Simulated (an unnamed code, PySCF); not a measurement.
C5H8O: results and run times by method

C5H8O (SMILES O=C1CCCC1) has 14 atoms, and is taken here as neutral and with spin multiplicity 1. A run at the CCSD(T)/def2-TZVPP level (298 basis functions) took 18 min in the unnamed code, on 4 threads of an Arm Neoverse V1.

Neighbour distances: C–O 1.20 Å, C–C 1.52 to 1.53 Å, C–H 1.09 to 1.10 Å. Single points, computed with the unnamed code. Each one ran with 4 threads of an Arm Neoverse V1.

Method     Basis                       Energy (hartree)  Correlation energy (hartree)  HOMO–LUMO gap (eV)  Dipole (D)  Wall time  Notes
BLYP-D4    def2-TZVPP (298 functions)  −270.58439        –                             3.89                –           2.8 s
revPBE-D4  def2-TZVPP (298 functions)  −270.63252        –                             3.88                –           2.8 s
B97M-V     def2-TZVPP (298 functions)  −270.66354        –                             4.63                –           12 s
r²SCAN-D4  def2-TZVPP (298 functions)  −270.52357        –                             4.39                3.10        6.5 s      also forces
HF         cc-pVTZ-DK (292 functions)  −269.08430        –                             –                   3.48        4.8 s      also forces
BHLYP-D4   def2-TZVPP (298 functions)  −270.52701        –                             9.22                –           4.0 s
HSE06-D4   def2-TZVPP (298 functions)  −270.35401        –                             5.73                –           4.0 s
PBE0-D4    def2-TZVPP (298 functions)  −270.36996        –                             6.52                –           3.8 s
PBE-QIDH   def2-TZVPP (298 functions)  −270.32172        –                             –                   –           8.5 s      6 frozen orbitals
MP2        def2-QZVPP (582 functions)  −270.11171        −1.13086                      –                   –           43 s       6 frozen orbitals
RPA@PBE    def2-TZVPP (298 functions)  −270.62346        −1.71503                      –                   –           8.5 s      6 frozen orbitals
CCSD(T)    def2-TZVPP (298 functions)  −270.11687        −1.14811                      –                   –           18 min     6 frozen orbitals

On like hardware and at like settings, PBE-QIDH/def2-TZVPP took about 3.0 times as long as BLYP-D4/def2-TZVPP, RPA@PBE/def2-TZVPP about 3.0 times and CCSD(T)/def2-TZVPP about 390 times. No ratio to BLYP-D4/def2-TZVPP is drawn for r²SCAN-D4/def2-TZVPP or MP2/def2-QZVPP, since the runs differ in settings.

Another geometry was used too. Neighbour distances: C–O 1.20 Å, C–C 1.52 to 1.54 Å, C–H 1.10 to 1.11 Å. Single points, computed with PySCF 2.14.0 (with in-house routines). Settings: def2-TZVP (234 functions); density fitting. Each one ran with 1 thread of an Arm Neoverse V1.

Method         Energy (hartree)  HOMO–LUMO gap (eV)  Dipole (D)
BP86-D3(BJ)    −270.68876        3.87                3.00
r²SCAN-D3(BJ)  −270.52081        4.38                3.09
HF             −268.96467        14.14               3.56
PBE0-D3(BJ)    −270.36784        6.51                3.13

Neighbour distances at the start: C–O 1.21 Å, C–C 1.53 to 1.55 Å, C–H 1.11 Å. Geometry optimisations, computed with the unnamed code. Hardware for each run: 4 threads of an AMD EPYC (Zen 3).

Method     Basis                       Energy (hartree)  Dipole (D)  Wall time
PBE-D4     def2-SVP (124 functions)    −270.04271        2.70        21 s
r²SCAN-D4  def2-TZVPP (298 functions)  −270.52370        3.12        92 s
B3LYP-D4   def2-TZVPP (298 functions)  −270.70061        3.15        1.9 min

No ratio to PBE-D4/def2-SVP is drawn for r²SCAN-D4/def2-TZVPP or B3LYP-D4/def2-TZVPP, since the runs differ in settings.

The CCSD(T)/def2-TZVPP run was launched with:
    dft run in.yaml --threads 4 --pin off --events-out ev --progress --plain --max-ram 10444MiB

Times are wall-clock times, each measured once on a host shared with other jobs, which makes it rough. The times of the unnamed code are those of a development build of December 2026. Unless noted, its times include a search for a lower state from other starts. The results hold for the settings shown, and need not be converged.
